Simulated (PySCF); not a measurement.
# Timings for C6H12Se: PW91 and PBE0

C6H12Se (SMILES CC=CCC[Se]C) has 19 atoms, and is taken here as neutral and with spin multiplicity 1. An NMR calculation at the PBE0/6-31G* level (140 basis functions) took 33 s in PySCF, on 1 thread of an AMD EPYC.

Neighbour distances: C–Se 1.95 to 1.97 Å, C–C 1.32 to 1.52 Å, C–H 1.08 to 1.09 Å. NMR calculation, run with PySCF 2.14.0 (with in-house routines). Settings: 6-31G* (140 functions); density fitting. PBE0 took 33 s on 1 thread of an AMD EPYC. Result: mean C shielding 138.0 ppm, mean H shielding 29.68 ppm, HOMO–LUMO gap 6.67 eV.

Another geometry was used too. Neighbour distances: C–Se 1.95 Å, C–C 1.33 to 1.53 Å, C–H 1.09 to 1.10 Å. NMR calculation, computed with PySCF 2.14.0 (with in-house routines). Settings: 6-31G* (140 functions); density fitting. PW91 took 50 s on 1 thread of an AMD EPYC. Result: mean C shielding 131.9 ppm, mean H shielding 29.64 ppm, HOMO–LUMO gap 4.28 eV.

Each time is the wall time of a single run on a host shared with other jobs, which makes it rough. The results hold for the settings shown, and need not be converged.
